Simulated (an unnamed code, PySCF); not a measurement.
# C7H7OP at 3 levels of theory: results, times and hardware

C7H7OP (SMILES Cc1cccpc1C=O) has 16 atoms, and is taken here as neutral and with spin multiplicity 1. An NMR calculation at the PBE0/pcSseg-1 level (195 basis functions) finished in PySCF, on 1 thread of an Arm Neoverse V1.

Neighbour distances: C–P 1.73 to 1.76 Å, C–O 1.21 Å, C–C 1.38 to 1.49 Å, C–H 1.08 to 1.11 Å. Single points, computed with the unnamed code. Each one ran with 2 threads of an Arm Neoverse V2.

| Method | Basis | Energy (hartree) | Wall time | Notes |
| --- | --- | --- | --- | --- |
| r²SCAN-D4 | def2-SVP (165 functions) | −686.93906 | 4.8 s | no search from other starts |
| HF | STO-3G (56 functions) | −676.61295 | 0.46 s |  |

No ratio is drawn from the two times, since the runs differ in settings.

Neighbour distances: C–P 1.73 to 1.76 Å, C–O 1.21 Å, C–C 1.38 to 1.49 Å, C–H 1.08 to 1.11 Å. NMR calculation with field gradients and a triplet excitation, computed with PySCF 2.14.0 (with in-house routines). Settings: pcSseg-1 (195 functions); density fitting; PBE0. Result: mean C shielding 44.0 ppm, mean H shielding 25.24 ppm, HOMO–LUMO gap 4.99 eV.

The r²SCAN-D4/def2-SVP run was launched with `dft run input.yaml --threads 2 --pin off --max-ram 5220MiB --events-out events.jsonl --progress --plain --runs-dir runs`.

Each time is the wall time of a single run on a shared host, where other jobs can slow it. The times of the unnamed code are those of a development build of December 2026. Unless noted, its times include a search for a lower state from other starts. Results belong to these settings; their convergence is not shown here.
